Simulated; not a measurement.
How long does CCSD(T) take for CH5AlBClS?

CH5AlBClS (SMILES [CH3][Al]([Cl])[BH]S) has 10 atoms, and is taken here as neutral and with spin multiplicity 1. A run at the CCSD(T)/def2-TZVPP level (258 basis functions) finished in 3.4 min, on 4 threads of an Arm Neoverse N1.

Neighbour distances include: Al–Cl 2.11 Å, B–S 1.76 Å, Al–C 1.95 Å, Al–B 2.12 Å. Single points, computed with an electronic-structure code. Each one ran with 4 threads of an Arm Neoverse N1.

Method      Basis                       Energy (hartree)  Correlation energy (hartree)  HOMO–LUMO gap (eV)  Dipole (D)  Wall time  Notes
BLYP-D4     def2-TZVPP (258 functions)  −1166.90825       –                             3.02                –           4.1 s
revPBE-D4   def2-TZVPP (258 functions)  −1166.72539       –                             3.01                –           3.5 s
B97M-V      def2-TZVPP (258 functions)  −1166.66971       –                             3.37                –           17 s
r²SCAN-D4   def2-TZVPP (258 functions)  −1166.80936       –                             3.39                2.29        9.0 s      also forces
HSE06-D4    def2-TZVPP (258 functions)  −1166.42365       –                             4.19                –           6.5 s
PBE0-D4     def2-TZVPP (258 functions)  −1166.44974       –                             4.96                –           6.5 s
r²SCAN0-D4  def2-TZVPP (258 functions)  −1166.79402       –                             5.22                –           11 s
PBE-QIDH    def2-TZVPP (258 functions)  −1166.17535       –                             –                   –           10 s       17 frozen orbitals
MP2         def2-QZVPP (474 functions)  −1165.37072       −0.77347                      –                   –           37 s       17 frozen orbitals
RPA@PBE     def2-TZVPP (258 functions)  −1165.74931       −1.24288                      –                   –           9.0 s      17 frozen orbitals
CCSD(T)     def2-TZVPP (258 functions)  −1165.37676       −0.81316                      –                   –           3.4 min    17 frozen orbitals

With matching settings and hardware, PBE-QIDH/def2-TZVPP took about 2.5 times as long as BLYP-D4/def2-TZVPP, RPA@PBE/def2-TZVPP about 2.2 times and CCSD(T)/def2-TZVPP about 51 times. No ratio to BLYP-D4/def2-TZVPP is drawn for r²SCAN-D4/def2-TZVPP or MP2/def2-QZVPP, since the runs differ in settings.

The CCSD(T)/def2-TZVPP run was launched with:
    dft run in.yaml --threads 4 --pin off --events-out ev --progress --plain --max-ram 10444MiB

Times are wall-clock times, each measured once on a host shared with other jobs, which makes it rough. The times of the program are those of a development build of December 2026. Unless noted, its times include a search for a lower state from other starts. The results hold for the settings shown, and need not be converged.
